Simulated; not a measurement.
# Cr2O2: results and run times by method

Cr2O2 has 4 atoms, and is taken here with a charge of −1 and with spin multiplicity 2. A run at the HSE06-D4/def2-TZVPD level (176 basis functions) needed 7.0 s, on 4 threads of an Arm Neoverse V2, building on an earlier run. Every run below took under a minute.

Neighbour distances: Cr–Cr 2.57 Å, Cr–O 1.74 to 1.98 Å. Single points, computed with an electronic-structure code. Settings: def2-TZVPD (176 functions); unrestricted; no search from other starts; started from an earlier run. Each run used 4 threads of an Arm Neoverse V2.

| Method | Energy (hartree) | Wall time | Notes |
| --- | --- | --- | --- |
| PBE-D4 | −2238.96953 | 4.8 s | also forces |
| r²SCAN-D4 | −2239.45789 | 12 s |  |
| CAM-B3LYP-D4 | −2239.59538 | 16 s |  |
| HSE06-D4 | −2238.94461 | 7.0 s |  |
| PBE0-D4 | −2238.96591 | 7.5 s |  |

No ratio to PBE-D4 is drawn for the higher levels, since the runs differ in settings. The highest filled level lies above zero in at least one run, where the extra charge is then held only by the finite basis. ⟨S²⟩ of the unrestricted determinant reaches 4.75, against 0.75 for a pure spin state.

The HSE06-D4 run was launched with `dft run in.yaml --threads 4 --pin off --events-out ev --progress --plain --max-ram 3916MiB`.

Times are wall-clock times, each measured once on a shared host, where other jobs can slow it. The times of the program are those of a development build of December 2026. The results hold for the settings shown, and need not be converged.
